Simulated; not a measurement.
# Timings for CH3F3Sn: PBE and BHLYP

CH3F3Sn has 8 atoms, and is taken here with a charge of −1 and with spin multiplicity 2. A run at the BHLYP-D4/def2-SVPD level (145 basis functions) took 44 s, on 1 thread of an Arm Neoverse V1.

Neighbour distances: Sn–C 2.21 Å, C–F 1.34 Å, Sn–H 1.70 Å. Single point with forces, run with an electronic-structure code. Settings: def2-SVPD (145 functions); unrestricted; core potential. BHLYP-D4 took 44 s on 1 thread of an Arm Neoverse V1. Result: energy −553.22076 hartree.

Another geometry was used too. Neighbour distances: Sn–C 2.24 Å, C–F 1.36 Å, Sn–H 1.72 Å. Single point with forces, computed with an electronic-structure code. Settings: def2-SVPD (145 functions); unrestricted; core potential. PBE-D4 took 22 s on 1 thread of an Arm Neoverse V1. Result: energy −553.11676 hartree.

The BHLYP-D4 run was launched with `dft run input.yaml --threads 1 --pin off --max-ram 2560MiB --backend cpu --events-out ev --progress --plain --runs-dir out`.

Each time is the wall time of a single run on a shared host, where other jobs can slow it. The program was a development build of December 2026, and later builds may differ in speed. Unless noted, its times include a search for a lower state from other starts. The results hold for the settings shown, and need not be converged.
